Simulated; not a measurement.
# The cost of calculations on C4H5F2Ga

C4H5F2Ga (SMILES C=CC(F)=[CH][GaH][F]) has 12 atoms, and is taken here as neutral and with spin multiplicity 3, which need not be its ground state. A run at the CCSD(T)/def2-SVP level (141 basis functions) needed 2.7 min, on 4 threads of an Arm Neoverse V2. Every run below took under five minutes.

Neighbour distances include: Ga–F 1.76 Å, Ga–C 1.93 Å, C–F 1.35 Å, C–C 1.36 to 1.46 Å. Single points, computed with an electronic-structure code. Settings: unrestricted. Each run used 4 threads of an Arm Neoverse V2.
- MP2 (def2-TZVPP, 304 functions; 15 frozen orbitals): 21 s; energy −2277.90267 hartree, correlation energy −1.30334 hartree
- CCSD(T) (def2-SVP, 141 functions; 15 frozen orbitals): 2.7 min; energy −2277.06246 hartree, correlation energy −1.13431 hartree

No cost ratio is given, since the runs differ in settings.

The CCSD(T)/def2-SVP run was launched with `dft run input.yaml --threads 4 --pin off --max-ram 7830MiB --events-out events.jsonl --progress --plain --runs-dir runs`.

Each time is the wall time of a single run on a shared host, where other jobs can slow it. The program was a development build of December 2026, and later builds may differ in speed. Unless noted, its times include a search for a lower state from other starts. Results belong to these settings; their convergence is not shown here.
